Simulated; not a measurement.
# How long does CCSD(T) take for CH3AlOS?

CH3AlOS has 7 atoms, and is taken here as neutral and with spin multiplicity 1. A run at the CCSD(T)/def2-TZVPP level (188 basis functions) finished in 15 s, on 2 threads of an Intel Xeon 6975P-C (Granite Rapids). Every run below took under a minute.

Neighbour distances include: Al–S 2.38 Å, C–S 1.68 Å, Al–O 1.90 Å, Al–C 2.41 Å. Single points, run with an electronic-structure code. Hardware for each run: 2 threads of an Intel Xeon 6975P-C (Granite Rapids).

| Method | Basis | Energy (hartree) | Correlation energy (hartree) | HOMO–LUMO gap (eV) | Dipole (D) | Wall time | Notes |
| --- | --- | --- | --- | --- | --- | --- | --- |
| BLYP-D4 | def2-TZVPP (188 functions) | −755.86100 | – | 4.04 | – | 1.1 s |  |
| revPBE-D4 | def2-TZVPP (188 functions) | −755.72973 | – | 4.06 | – | 1.1 s |  |
| B97M-V | def2-TZVPP (188 functions) | −755.69754 | – | 4.53 | – | 4.3 s |  |
| r²SCAN-D4 | def2-TZVPP (188 functions) | −755.76174 | – | 4.44 | 1.74 | 2.5 s | also forces |
| HSE06-D4 | def2-TZVPP (188 functions) | −755.47467 | – | 5.36 | – | 1.8 s |  |
| PBE0-D4 | def2-TZVPP (188 functions) | −755.49383 | – | 6.15 | – | 1.4 s |  |
| r²SCANh-D4 | def2-TZVPP (188 functions) | −755.74964 | – | 5.23 | – | 2.5 s |  |
| PBE-QIDH | def2-TZVPP (188 functions) | −755.29734 | – | – | – | 2.8 s | 12 frozen orbitals |
| MP2 | def2-QZVPP (344 functions) | −754.76013 | −0.69358 | – | – | 9.0 s | 12 frozen orbitals |
| RPA@PBE | def2-TZVPP (188 functions) | −755.05032 | −1.06498 | – | – | 2.4 s | 12 frozen orbitals |
| CCSD(T) | def2-TZVPP (188 functions) | −754.74756 | −0.70469 | – | – | 15 s | 12 frozen orbitals |

With matching settings and hardware, PBE-QIDH/def2-TZVPP took about 2.7 times as long as BLYP-D4/def2-TZVPP, RPA@PBE/def2-TZVPP about 2.2 times and CCSD(T)/def2-TZVPP about 14 times. No ratio to BLYP-D4/def2-TZVPP is drawn for r²SCAN-D4/def2-TZVPP or MP2/def2-QZVPP, since the runs differ in settings.

The CCSD(T)/def2-TZVPP run was launched with `dft run in.yaml --threads 2 --pin off --events-out ev --progress --plain --max-ram 4352MiB`.

Times are wall-clock times, each measured once on a shared host, where other jobs can slow it. The times of the program are those of a development build of December 2026. Unless noted, its times include a search for a lower state from other starts. Results belong to these settings; their convergence is not shown here.
